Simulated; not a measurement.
# What B3LYP5 and B2PLYP cost for GeSi4Cl12

GeSi4Cl12 has 17 atoms, and is taken here with a charge of −1 and with spin multiplicity 2. A run at the B2PLYP/def2-TZVPP level (720 basis functions) finished in 47 s, on one NVIDIA H100 GPU and 11 threads of an AMD EPYC 7R13 (Zen 3). Every run below took under a minute.

Neighbour distances: Ge–Si 2.49 Å, Si–Cl 2.14 Å. The geometry need not be a minimum. Single point, run with an electronic-structure code. Settings: pcseg-2 (587 functions); unrestricted. B3LYP5 took 22 s on one NVIDIA H100 GPU and 11 threads of an AMD EPYC 7R13 (Zen 3). Result: energy −8757.62583 hartree.

Another geometry was used too. Neighbour distances: Ge–Si 2.32 to 2.44 Å, Si–Cl 1.96 to 2.10 Å. The geometry need not be a minimum. Single point with forces, computed with an electronic-structure code. Settings: def2-TZVPP (720 functions); unrestricted. B2PLYP (89 frozen orbitals) took 47 s on one NVIDIA H100 GPU and 11 threads of an AMD EPYC 7R13 (Zen 3). Result: energy −8755.90294 hartree.

The B2PLYP/def2-TZVPP run was launched with `dft run in.yaml --threads 11 --pin off --events-out ev --progress --plain --max-ram 174080MiB --backend cuda --devices 0, --max-vram 75GiB`.

Times are wall-clock times, each measured once on a host shared with other jobs, which makes it rough. The times of the program are those of a development build of December 2026. Unless noted, its times include a search for a lower state from other starts. The results hold for the settings shown, and need not be converged.
